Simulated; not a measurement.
# C3H3B: results and run times by method

C3H3B has 7 atoms, and is taken here as neutral and with spin multiplicity 1. A run at the CCSD(T)/def2-TZVPP level (166 basis functions) took 29 s, on 2 threads of an Intel Xeon Platinum 8175M (Skylake). Every run below took under a minute.

Neighbour distances: C–C 1.38 to 1.42 Å, B–C 1.48 to 1.91 Å, C–H 1.08 Å, B–H 1.18 Å. Single points, run with an electronic-structure code. Settings: def2-TZVPP (166 functions). Hardware for each run: 2 threads of an Intel Xeon Platinum 8175M (Skylake).
- PBE-D4: 2.2 s; energy −140.67490 hartree
- r²SCAN-D4: 3.8 s; energy −140.77806 hartree
- B3LYP-D4: 3.2 s; energy −140.87743 hartree
- PBE0-D4: 2.8 s; energy −140.68806 hartree, HOMO–LUMO gap 5.86 eV
- ωB97M-V: 7.0 s; energy −140.80575 hartree
- CCSD(T) (4 frozen orbitals): 29 s; energy −140.53405 hartree, correlation energy −0.60484 hartree

At the same numerical settings on the same kind of machine, r²SCAN-D4 took about 1.8 times as long as PBE-D4, ωB97M-V about 3.2 times and CCSD(T) about 13 times.

The CCSD(T) run was launched with `dft run in.yaml --threads 2 --pin off --events-out ev --progress --plain --max-ram 4352MiB`.

Each time is the wall time of a single run on a shared host, where other jobs can slow it. The program was a development build of December 2026, and later builds may differ in speed. Unless noted, its times include a search for a lower state from other starts. Results belong to these settings; their convergence is not shown here.
